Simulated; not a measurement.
The cost of calculations on Cu3H4

Cu3H4 has 7 atoms, and is taken here as neutral and with spin multiplicity 2. A run at the CCSD(T)/def2-SVP level (113 basis functions) took 33 s, on 4 threads of an Arm Neoverse V1, building on an earlier run.

Neighbour distances: Cu–Cu 2.30 to 2.47 Å, Cu–H 1.54 to 1.78 Å. Single points, run with an electronic-structure code. Settings: unrestricted; no search from other starts. Each run used 4 threads of an Arm Neoverse V1.

Method     Basis                      Energy (hartree)  Correlation energy (hartree)  Wall time  Notes
PBE-D4     def2-TZVP (159 functions)  −4923.24256       –                             3.6 s      started from an earlier run
B97M-V     def2-TZVP (159 functions)  −4922.95316       –                             14 s       started from an earlier run
r²SCAN-D4  def2-TZVP (159 functions)  −4923.93646       –                             9.0 s      started from an earlier run
HF         STO-3G (58 functions)      −4863.57363       –                             2.4 s
HSE06-D4   def2-TZVP (159 functions)  −4923.20668       –                             6.0 s      started from an earlier run
PBE0-D4    def2-TZVP (159 functions)  −4923.21700       –                             6.5 s      started from an earlier run
ωB97M-V    def2-TZVP (159 functions)  −4923.65962       –                             19 s       started from an earlier run
PBE-QIDH   def2-TZVP (159 functions)  −4922.33670       –                             13 s       27 frozen orbitals; started from an earlier run
MP2        def2-TZVP (159 functions)  −4920.37640       −1.31158                      7.0 s      27 frozen orbitals; started from an earlier run
RPA@PBE    def2-TZVP (159 functions)  −4920.65701       −1.78026                      8.5 s      27 frozen orbitals; started from an earlier run
CCSD(T)    def2-SVP (113 functions)   −4919.33156       −0.95849                      33 s       27 frozen orbitals; started from an earlier run

No ratio to PBE-D4/def2-TZVP is drawn for the higher levels, because of different settings or a start from an earlier run. ⟨S²⟩ of the unrestricted determinant reaches 4.64, against 0.75 for a pure spin state. The T1 diagnostic reaches 0.066, so coupled cluster is less dependable here than usual.

The CCSD(T)/def2-SVP run was launched with:
    dft run in.yaml --threads 4 --pin off --events-out ev --progress --plain --max-ram 3916MiB

Times are wall-clock times, each measured once on a shared host, where other jobs can slow it. The program was a development build of December 2026, and later builds may differ in speed. The results hold for the settings shown, and need not be converged.
